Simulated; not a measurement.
C2H9GaO: results and run times by method

C2H9GaO (SMILES C[CH2][GaH2-][OH2+]) has 13 atoms, and is taken here as neutral and with spin multiplicity 1. A run at the CCSD(T)/def2-SVP level (119 basis functions) took 17 s, on 2 threads of an Arm Neoverse V2. Every run below took under a minute.

Neighbour distances include: Ga–O 2.19 Å, Ga–C 1.98 Å, C–C 1.53 Å, Ga–H 1.59 Å. Single points, computed with an electronic-structure code. Each one ran with 2 threads of an Arm Neoverse V2.

Method   Basis                       Energy (hartree)  Correlation energy (hartree)  Wall time  Notes
MP2      def2-TZVPP (267 functions)  −2080.00649       −0.86372                      6.6 s      12 frozen orbitals
CCSD(T)  def2-SVP (119 functions)    −2079.49654       −0.78340                      17 s       12 frozen orbitals

No cost ratio is given, since the runs differ in settings.

Another geometry was used too. Neighbour distances include: Ga–O 2.18 Å, Ga–C 2.03 Å, C–C 1.54 Å, Ga–H 1.57 to 1.58 Å. Single point, computed with an electronic-structure code. Settings: def2-SVP (119 functions); no search from other starts. r²SCAN-D4 took 2.2 s on 2 threads of an Arm Neoverse V2. Result: energy −2081.23079 hartree, HOMO–LUMO gap 5.61 eV.

The CCSD(T)/def2-SVP run was launched with:
    dft run input.yaml --threads 2 --pin off --max-ram 5220MiB --events-out events.jsonl --progress --plain --runs-dir runs

Each time is the wall time of a single run on a host shared with other jobs, which makes it rough. The program was a development build of December 2026, and later builds may differ in speed. Unless noted, its times include a search for a lower state from other starts. Results belong to these settings; their convergence is not shown here.
